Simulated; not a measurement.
# What BLYP and CCSD(T) cost for C3H6FN

C3H6FN (SMILES CCC(=N)F) has 11 atoms, and is taken here as neutral and with spin multiplicity 1. A run at the CCSD(T)/def2-TZVPP level (239 basis functions) needed 2.3 min, on 4 threads of an Arm Neoverse V1. Every run below took under five minutes.

Neighbour distances include: C–F 1.36 Å, C–N 1.25 Å, C–C 1.49 to 1.52 Å, N–H 1.02 Å. Single points, computed with an electronic-structure code. Each one ran with 4 threads of an Arm Neoverse V1.

| Method | Basis | Energy (hartree) | Correlation energy (hartree) | HOMO–LUMO gap (eV) | Dipole (D) | Wall time | Notes |
| --- | --- | --- | --- | --- | --- | --- | --- |
| BLYP-D4 | def2-TZVPP (239 functions) | −272.56738 | – | 5.94 | – | 1.6 s |  |
| revPBE-D4 | def2-TZVPP (239 functions) | −272.57404 | – | 5.98 | – | 1.6 s |  |
| B97M-V | def2-TZVPP (239 functions) | −272.59362 | – | 6.86 | – | 7.0 s |  |
| r²SCAN-D4 | def2-TZVPP (239 functions) | −272.49307 | – | 6.58 | 1.32 | 3.9 s | also forces |
| BHLYP-D4 | def2-TZVPP (239 functions) | −272.49687 | – | 11.39 | – | 2.3 s |  |
| HSE06-D4 | def2-TZVPP (239 functions) | −272.32336 | – | 7.90 | – | 2.4 s |  |
| PBE0-D4 | def2-TZVPP (239 functions) | −272.33767 | – | 8.70 | – | 2.1 s |  |
| B2PLYP | def2-TZVPP (239 functions) | −272.43002 | – | – | – | 4.2 s | 5 frozen orbitals |
| MP2 | def2-QZVPP (465 functions) | −272.13228 | −1.02551 | – | – | 25 s | 5 frozen orbitals |
| RPA@PBE | def2-TZVPP (239 functions) | −272.56349 | −1.52335 | – | – | 4.6 s | 5 frozen orbitals |
| CCSD(T) | def2-TZVPP (239 functions) | −272.12018 | −1.02550 | – | – | 2.3 min | 5 frozen orbitals |

With matching settings and hardware, B2PLYP/def2-TZVPP took about 2.6 times as long as BLYP-D4/def2-TZVPP, RPA@PBE/def2-TZVPP about 2.8 times and CCSD(T)/def2-TZVPP about 82 times. No ratio to BLYP-D4/def2-TZVPP is drawn for r²SCAN-D4/def2-TZVPP or MP2/def2-QZVPP, since the runs differ in settings.

The CCSD(T)/def2-TZVPP run was launched with `dft run in.yaml --threads 4 --pin off --events-out ev --progress --plain --max-ram 10444MiB`.

Times are wall-clock times, each measured once on a host shared with other jobs, which makes it rough. The program was a development build of December 2026, and later builds may differ in speed. Unless noted, its times include a search for a lower state from other starts. The results hold for the settings shown, and need not be converged.
